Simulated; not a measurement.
C3O2: results and run times by method

C3O2 (SMILES O=C1[C]C1=O) has 5 atoms, and is taken here as neutral and with spin multiplicity 3, which need not be its ground state. A run at the r²SCAN-D4/def2-SVP level (70 basis functions) finished in 13 s, on 1 thread of an AMD EPYC (Zen 3).

Neighbour distances: C–O 1.18 Å, C–C 1.42 to 1.57 Å. Single points, computed with an electronic-structure code. Settings: unrestricted. Hardware for each run: 1 thread of an AMD EPYC (Zen 3).

Method     Basis                    Energy (hartree)  Wall time  Notes
r²SCAN-D4  def2-SVP (70 functions)  −264.23639        13 s       no search from other starts
HF         STO-3G (25 functions)    −259.67222        2.4 s

No cost ratio is given, since the runs differ in settings. ⟨S²⟩ of the unrestricted determinant reaches 2.35, against 2.00 for a pure spin state. A busy host probably lengthened the runs of r²SCAN-D4/def2-SVP and HF/STO-3G.

The r²SCAN-D4/def2-SVP run was launched with:
    dft run input.yaml --threads 1 --pin off --max-ram 2610MiB --events-out events.jsonl --progress --plain --runs-dir runs

Each time is the wall time of a single run on a host shared with other jobs, which makes it rough. The times of the program are those of a development build of December 2026. Unless noted, its times include a search for a lower state from other starts. Results belong to these settings; their convergence is not shown here.
